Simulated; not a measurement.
# What r²SCAN and CCSD(T) cost for C8H6O

C8H6O (SMILES C#CC1=CC=CC1C=O) has 15 atoms, and is taken here as neutral and with spin multiplicity 1. A run at the CCSD(T)/def2-SVP level (156 basis functions) took 2.2 min, on 2 threads of an Arm Neoverse V1. Every run below took under five minutes.

Neighbour distances: C–O 1.20 Å, C–C 1.21 to 1.53 Å, C–H 1.07 to 1.12 Å. Single points, computed with an electronic-structure code. Each run used 2 threads of an Arm Neoverse V1.

| Method | Basis | Energy (hartree) | Correlation energy (hartree) | Wall time | Notes |
| --- | --- | --- | --- | --- | --- |
| MP2 | def2-TZVPP (363 functions) | −382.80115 | −1.47118 | 33 s | 9 frozen orbitals |
| CCSD(T) | def2-SVP (156 functions) | −382.21211 | −1.31132 | 2.2 min | 9 frozen orbitals |

No ratio is drawn from the two times, since the runs differ in settings.

Another geometry was used too. Neighbour distances: C–O 1.19 Å, C–C 1.20 to 1.51 Å, C–H 1.05 to 1.11 Å. Single point, run with an electronic-structure code. Settings: def2-SVP (156 functions); no search from other starts. r²SCAN-D4 took 5.4 s on 2 threads of an Arm Neoverse V1. Result: energy −383.06270 hartree, HOMO–LUMO gap 3.27 eV.

The CCSD(T)/def2-SVP run was launched with `dft run input.yaml --threads 2 --pin off --max-ram 5220MiB --events-out events.jsonl --progress --plain --runs-dir runs`.

Each time is the wall time of a single run on a shared host, where other jobs can slow it. The times of the program are those of a development build of December 2026. Unless noted, its times include a search for a lower state from other starts. The results hold for the settings shown, and need not be converged.
